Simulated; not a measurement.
CH4NSi at 6 levels of theory: results, times and hardware

CH4NSi has 7 atoms, and is taken here with a charge of −1 and with spin multiplicity 1. A run at the CCSD(T)/def2-TZVPPD level (190 basis functions) needed 44 s, on 2 threads of an Arm Neoverse V1.

Neighbour distances: C–N 1.17 Å, Si–H 1.49 to 1.50 Å. No bond of normal length joins CN and SiH4, which come within 2.32 Å. Single points, computed with an electronic-structure code. Settings: def2-TZVPPD (190 functions). Each one ran with 2 threads of an Arm Neoverse V1.

Method     Energy (hartree)  Correlation energy (hartree)  HOMO–LUMO gap (eV)  Wall time  Notes
PBE-D4     −384.51064        –                             –                   2.2 s
r²SCAN-D4  −384.69560        –                             –                   3.8 s
B3LYP-D4   −384.82320        –                             –                   4.1 s
PBE0-D4    −384.54067        –                             5.07                3.0 s
ωB97M-V    −384.72311        –                             –                   9.5 s
CCSD(T)    −384.14975        −0.54618                      –                   44 s       7 frozen orbitals

With matching settings and hardware, r²SCAN-D4 took about 1.8 times as long as PBE-D4, ωB97M-V about 4.4 times and CCSD(T) about 20 times.

The CCSD(T) run was launched with:
    dft run in.yaml --threads 2 --pin off --events-out ev --progress --plain --max-ram 4352MiB

Each time is the wall time of a single run on a shared host, where other jobs can slow it. The program was a development build of December 2026, and later builds may differ in speed. Unless noted, its times include a search for a lower state from other starts. Results belong to these settings; their convergence is not shown here.
